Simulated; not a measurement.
The cost of calculations on GePNH5

GePNH5 (SMILES [PH][NH][GeH3]) has 8 atoms, and is taken here as neutral and with spin multiplicity 2. A run at the r²SCAN-D4/def2-SVP level (89 basis functions) finished in 1.4 s, on 2 threads of an Intel Xeon 6975P-C (Granite Rapids). Every run below took under ten seconds.

Neighbour distances include: Ge–N 1.83 Å, P–N 1.70 Å, Ge–H 1.49 to 1.50 Å, P–H 1.40 Å. Single points, computed with an electronic-structure code. Settings: unrestricted. Each run used 2 threads of an Intel Xeon 6975P-C (Granite Rapids).

Method     Basis                    Energy (hartree)  Wall time  Notes
r²SCAN-D4  def2-SVP (89 functions)  −2475.60421       1.4 s      no search from other starts
HF         STO-3G (37 functions)    −2445.31898       0.16 s

No ratio is drawn from the two times, since the runs differ in settings.

The r²SCAN-D4/def2-SVP run was launched with:
    dft run input.yaml --threads 2 --pin off --max-ram 4350MiB --events-out events.jsonl --progress --plain --runs-dir runs

Each time is the wall time of a single run on a shared host, where other jobs can slow it. The times of the program are those of a development build of December 2026. Unless noted, its times include a search for a lower state from other starts. Results belong to these settings; their convergence is not shown here.
